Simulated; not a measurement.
# How long does CCSD(T) take for C3H5S?

C3H5S has 9 atoms, and is taken here with a charge of +1 and with spin multiplicity 1. A run at the CCSD(T)/def2-TZVPP level (205 basis functions) needed 56 s, on 2 threads of an Arm Neoverse V2. Every run below took under a minute.

Neighbour distances: C–S 1.59 Å, C–C 1.29 to 1.49 Å, S–H 1.36 Å, C–H 1.09 to 1.10 Å. Single points, computed with an electronic-structure code. Settings: def2-TZVPP (205 functions). Each run used 2 threads of an Arm Neoverse V2.

| Method | Energy (hartree) | Correlation energy (hartree) | HOMO–LUMO gap (eV) | Wall time | Notes |
| --- | --- | --- | --- | --- | --- |
| PBE-D4 | −514.91067 | – | – | 1.8 s |  |
| r²SCAN-D4 | −515.13434 | – | – | 3.8 s |  |
| B3LYP-D4 | −515.26475 | – | – | 2.4 s |  |
| PBE0-D4 | −514.95061 | – | 5.62 | 2.6 s |  |
| ωB97M-V | −515.14891 | – | – | 7.5 s |  |
| CCSD(T) | −514.49366 | −0.71113 | – | 56 s | 8 frozen orbitals |

At the same numerical settings on the same kind of machine, r²SCAN-D4 took about 2.1 times as long as PBE-D4, ωB97M-V about 4.2 times and CCSD(T) about 31 times.

The CCSD(T) run was launched with `dft run in.yaml --threads 2 --pin off --events-out ev --progress --plain --max-ram 4352MiB`.

Each time is the wall time of a single run on a shared host, where other jobs can slow it. The program was a development build of December 2026, and later builds may differ in speed. Unless noted, its times include a search for a lower state from other starts. The results hold for the settings shown, and need not be converged.
